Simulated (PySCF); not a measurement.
# How long does PBE0 take for C2H12Ge2OSi?

C2H12Ge2OSi (SMILES CC[O][GeH]([SiH3])[GeH3]) has 18 atoms, and is taken here as neutral and with spin multiplicity 1. An NMR calculation at the PBE0/pcSseg-1 level (217 basis functions) took 82 s in PySCF, on 1 thread of an Arm Neoverse V1. Every run below took under five minutes.

Neighbour distances include: Ge–Ge 2.44 Å, Ge–Si 2.38 Å, Ge–O 1.80 Å, C–O 1.41 Å. NMR calculations, computed with PySCF 2.14.0 (with in-house routines). Settings: pcSseg-1 (217 functions); density fitting. Each one ran with 1 thread of an Arm Neoverse V1.
- CAM-B3LYP: 96 s; mean C shielding 138.1 ppm, mean H shielding 28.17 ppm, HOMO–LUMO gap 9.30 eV
- PBE0 (also field gradients): 82 s; mean C shielding 140.3 ppm, mean H shielding 28.07 ppm, HOMO–LUMO gap 6.94 eV

No cost ratio is given, since the runs differ in settings.

Times are wall-clock times, each measured once on a host shared with other jobs, which makes it rough. The results hold for the settings shown, and need not be converged.
